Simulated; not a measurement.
# LiSiH4OBr at 6 levels of theory: results, times and hardware

LiSiH4OBr has 8 atoms, and is taken here as neutral and with spin multiplicity 1. A run at the B2PLYP/aug-pcseg-1 level (135 basis functions) needed 11 s, on 1 thread of an Intel Xeon at 2.7 GHz.

Neighbour distances include: Li–Br 2.23 Å, Si–O 1.66 Å, Li–O 1.90 Å, Si–H 1.45 to 1.46 Å. Single points, run with an electronic-structure code. Settings: aug-pcseg-1 (135 functions). Hardware for each run: 1 thread of an Intel Xeon at 2.7 GHz.
- PBE-D3(BJ)-ATM: 6.6 s; energy −2947.97090 hartree
- HF: 3.6 s; energy −2945.76956 hartree
- r²SCAN50-D3(BJ)-ATM: 11 s; energy −2948.47621 hartree
- ωB97X: 13 s; energy −2948.61596 hartree
- ωB97X-V: 27 s; energy −2948.29747 hartree
- B2PLYP (15 frozen orbitals): 11 s; energy −2947.96155 hartree

At the same numerical settings on the same kind of machine, ωB97X took about 2.0 times as long as PBE-D3(BJ)-ATM. No ratio to PBE-D3(BJ)-ATM is drawn for ωB97X-V or B2PLYP, because of different settings or possibly different loads on the hosts.

The B2PLYP run was launched with `dft run job.yaml --threads 1 --pin off --max-ram 2610MiB --events-out events.jsonl --progress --plain --runs-dir runs`.

Each time is the wall time of a single run on a host shared with other jobs, which makes it rough. The program was a development build of December 2026, and later builds may differ in speed. Unless noted, its times include a search for a lower state from other starts. The results hold for the settings shown, and need not be converged.
